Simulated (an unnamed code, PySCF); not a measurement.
# How long does ωB97X take for C3H5Br?

C3H5Br has 9 atoms, and is taken here with a charge of +1 and with spin multiplicity 2. A run at the ωB97X-D3(BJ)/ma-def2-TZVP level (187 basis functions) took 76 s in PySCF, on 1 thread of an Arm Neoverse V1.

Neighbour distances: C–Br 1.96 Å, C–C 1.33 to 1.48 Å, C–H 1.09 to 1.10 Å. Single point, computed with PySCF 2.14.0 (with in-house routines). Settings: ma-def2-TZVP (187 functions); unrestricted; density fitting. ωB97X-D3(BJ) took 76 s on 1 thread of an Arm Neoverse V1. Result: energy −2691.11029 hartree.

Another geometry was used too. Neighbour distances: C–Br 2.01 Å, C–C 1.32 to 1.49 Å, C–H 1.07 to 1.08 Å. Single point, computed with the unnamed code. Settings: 3-21G (60 functions); unrestricted HF. Result: energy −2675.57052 hartree.

Each time is the wall time of a single run on a shared host, where other jobs can slow it. Results belong to these settings; their convergence is not shown here.
